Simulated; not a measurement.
C2H9BS: results and run times by method

C2H9BS has 13 atoms, and is taken here as neutral and with spin multiplicity 1. A geometry optimisation at the PBE0-D4/def2-SVP level (105 basis functions) finished in 22 s, on 2 threads of an Intel Xeon 6975P-C (Granite Rapids). Every run below took under a minute.

Neighbour distances at the start include: B–S 1.86 Å, B–C 1.57 Å, S–H 1.35 Å, C–H 1.10 to 1.11 Å. No bond of normal length joins C2H7BS and H2, which come within 2.30 Å. Geometry optimisation, run with an electronic-structure code. Settings: def2-SVP (105 functions). PBE0-D4 took 22 s on 2 threads of an Intel Xeon 6975P-C (Granite Rapids). Result: energy −504.21192 hartree, dipole 1.23 D.

Neighbour distances at the start include: B–S 1.87 Å, B–C 1.58 Å, S–H 1.33 Å, C–H 1.08 to 1.09 Å. No bond of normal length joins C2H7BS and H2, which come within 2.35 Å. Geometry optimisation, run with an electronic-structure code. Settings: 6-31G* (82 functions). HF took 34 s on 1 thread of an Arm Neoverse V1. Result: energy −503.17882 hartree, dipole 1.56 D.

The PBE0-D4/def2-SVP run was launched with:
    dft run input.yaml --threads 2 --pin off --max-ram 3072MiB --backend cpu --events-out ev --progress --plain --runs-dir out

Times are wall-clock times, each measured once on a host shared with other jobs, which makes it rough. The times of the program are those of a development build of December 2026. Unless noted, its times include a search for a lower state from other starts. Results belong to these settings; their convergence is not shown here.
